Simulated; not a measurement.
# The cost of calculations on AlPNH

AlPNH has 4 atoms, and is taken here with a charge of +1 and with spin multiplicity 2. A run at the CCSDT(Q)/cc-pVDZ level (55 basis functions) needed 2.7 min, on 1 thread of an Arm Neoverse V2.

Neighbour distances: Al–P 2.26 Å, Al–N 1.63 Å, N–H 1.00 Å. Single points, computed with an electronic-structure code. Settings: unrestricted. Each one ran with 1 thread of an Arm Neoverse V2.

| Method | Basis | Energy (hartree) | Correlation energy (hartree) | Wall time | Notes |
| --- | --- | --- | --- | --- | --- |
| PBE | cc-pVDZ (55 functions) | −638.37820 | – | 9.0 s |  |
| r²SCAN | cc-pVDZ (55 functions) | −638.65834 | – | 33 s |  |
| HF | cc-pVDZ (55 functions) | −637.38497 | – | 2.8 s |  |
| B3LYP | cc-pVDZ (55 functions) | −638.77663 | – | 9.5 s |  |
| PBE0 | cc-pVDZ (55 functions) | −638.43446 | – | 8.5 s |  |
| ωB97M-V | cc-pVDZ (55 functions) | −638.68918 | – | 39 s |  |
| B2PLYP | cc-pVDZ (55 functions) | −638.44191 | – | 11 s | 11 frozen orbitals |
| MP2 | 6-31G (37 functions) | −637.42514 | −0.13546 | 3.6 s | no frozen orbitals; also forces |
| RPA@PBE | cc-pVDZ (55 functions) | −637.80471 | −0.46278 | 12 s | 11 frozen orbitals |
| CCSD(T) | cc-pVDZ (55 functions) | −637.66983 | −0.28486 | 22 s | 11 frozen orbitals |
| CCSDT(Q) | cc-pVDZ (55 functions) | −637.67242 | −0.28744 | 2.7 min | 11 frozen orbitals |

No ratio to PBE/cc-pVDZ is drawn for the higher levels, because of different settings or searches for a lower state. ⟨S²⟩ of the unrestricted determinant reaches 1.77, against 0.75 for a pure spin state. CCSDT(Q)/cc-pVDZ lies 2.59 millihartree below CCSD(T)/cc-pVDZ.

The CCSDT(Q)/cc-pVDZ run was launched with `dft run in.yaml --threads 1 --pin off --events-out ev --progress --plain --max-ram 2393MiB`.

Each time is the wall time of a single run on a shared host, where other jobs can slow it. The times of the program are those of a development build of December 2026. Unless noted, its times include a search for a lower state from other starts. Results belong to these settings; their convergence is not shown here.
